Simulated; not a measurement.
Timings for B4AsP3: PBE, HSE06 and more

The system is a crystal of composition B4AsP3. A run at the HSE06 level (8 atoms, 4×2×4 k mesh) took 45 s, on 4 threads of an Arm Neoverse V2. Every run below took under a minute.

Cell: 8 atoms, space group Pmm2, edges of 3.250, 6.502 and 4.598 Å, angles of 90°, 12.15 Å³ per atom. Single points with forces, stress and bands on a path, computed with an electronic-structure code. Settings: no spin polarisation. Each one ran with 4 threads of an Arm Neoverse V2.

Method  Basis        k mesh  Gap (eV)  Pressure (GPa)  Largest force (eV/Å)  Wall time  Notes
PBE     PAW, 420 eV  8×4×6   1.15      1.5             0.089                 7.8 s      also fields on a grid
r²SCAN  PAW, 500 eV  8×4×6   1.32      0.0             0.000                 10 s       also fields on a grid
HSE06   PAW, 420 eV  4×2×4   1.90      −1.0            0.028                 45 s       also fields on a grid
PBE0    PAW, 420 eV  4×2×4   2.61      −1.1            0.031                 44 s

No ratio to PBE is drawn for r²SCAN, HSE06 or PBE0, since the runs differ in settings.

Starting cell: 8 atoms, space group Pmm2, edges of 3.261, 6.523 and 4.613 Å, angles of 90°, 12.26 Å³ per atom. Relaxation of cell and atoms, run with an electronic-structure code. Settings: plane waves to 500 eV with PAW; an 8×4×6 k mesh; no spin polarisation. r²SCAN took 33 s on 4 threads of an Arm Neoverse V2. Result: relaxed volume 12.15 Å³/atom, gap 1.32 eV.

The HSE06 run was launched with:
    dft run input.yaml --threads 4 --pin off --max-ram 6451MiB --backend cpu --events-out ev --progress --plain --runs-dir out

Times are wall-clock times, each measured once on a host shared with other jobs, which makes it rough. The times of the program are those of a development build of December 2026. Gaps are read on the k mesh, which can miss the band edges. The results hold for the settings shown, and need not be converged.
